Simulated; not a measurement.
# How long does r²SCAN take for CH5AlGe?

CH5AlGe has 8 atoms, and is taken here as neutral and with spin multiplicity 1. A run at the r²SCAN-D4/def2-SVP level (89 basis functions) took 0.84 s, on 2 threads of an Intel Xeon 6975P-C (Granite Rapids).

Neighbour distances: Ge–C 2.00 Å, Al–C 2.02 Å, Ge–H 1.70 Å, C–H 1.10 to 1.11 Å. No bond of normal length joins CH3AlGe, H and H, which come within 0.86 Å. Single points, computed with an electronic-structure code. Each one ran with 2 threads of an Intel Xeon 6975P-C (Granite Rapids).

| Method | Basis | Energy (hartree) | HOMO–LUMO gap (eV) | Wall time | Notes |
| --- | --- | --- | --- | --- | --- |
| r²SCAN-D4 | def2-SVP (89 functions) | −2360.00145 | 1.61 | 0.84 s | no search from other starts |
| HF | STO-3G (37 functions) | −2330.89074 | – | 0.12 s |  |

No ratio is drawn from the two times, since the runs differ in settings.

The r²SCAN-D4/def2-SVP run was launched with `dft run input.yaml --threads 2 --pin off --max-ram 4350MiB --events-out events.jsonl --progress --plain --runs-dir runs`.

Times are wall-clock times, each measured once on a host shared with other jobs, which makes it rough. The program was a development build of December 2026, and later builds may differ in speed. Unless noted, its times include a search for a lower state from other starts. Results belong to these settings; their convergence is not shown here.
